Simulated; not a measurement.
# The cost of calculations on Si3H5F2

Si3H5F2 (SMILES F[Si+](F)[SiH2][SiH3]) has 10 atoms, and is taken here with a charge of +1 and with spin multiplicity 1. A run at the CCSD(T)/def2-SVP level (107 basis functions) took 11 s, on 2 threads of an Intel Xeon Platinum 8259CL (Cascade Lake). Every run below took under a minute.

Neighbour distances: Si–Si 2.38 to 2.39 Å, Si–F 1.58 Å, Si–H 1.48 to 1.49 Å. Single points, run with an electronic-structure code. Each one ran with 2 threads of an Intel Xeon Platinum 8259CL (Cascade Lake).

| Method | Basis | Energy (hartree) | Correlation energy (hartree) | HOMO–LUMO gap (eV) | Wall time | Notes |
| --- | --- | --- | --- | --- | --- | --- |
| PBE0 | def2-TZVPD (254 functions) | −1070.54057 | – | 5.62 | 11 s | also forces |
| MP2 | def2-TZVPP (258 functions) | −1069.38366 | −0.83837 | – | 9.6 s | 17 frozen orbitals |
| CCSD(T) | def2-SVP (107 functions) | −1068.67497 | −0.71497 | – | 11 s | 17 frozen orbitals |

No ratio to PBE0/def2-TZVPD is drawn for MP2/def2-TZVPP or CCSD(T)/def2-SVP, since the runs differ in settings.

Another geometry was used too. Neighbour distances: Si–Si 2.35 to 2.40 Å, Si–F 1.58 Å, Si–H 1.46 to 1.48 Å. Single point, computed with an electronic-structure code. Settings: def2-SVP (107 functions); no search from other starts. r²SCAN-D4 took 2.0 s on 2 threads of an Intel Xeon Platinum 8259CL (Cascade Lake). Result: energy −1070.35688 hartree, HOMO–LUMO gap 4.20 eV.

The CCSD(T)/def2-SVP run was launched with `dft run input.yaml --threads 2 --pin off --max-ram 4350MiB --events-out events.jsonl --progress --plain --runs-dir runs`.

Each time is the wall time of a single run on a shared host, where other jobs can slow it. The program was a development build of December 2026, and later builds may differ in speed. Unless noted, its times include a search for a lower state from other starts. Results belong to these settings; their convergence is not shown here.
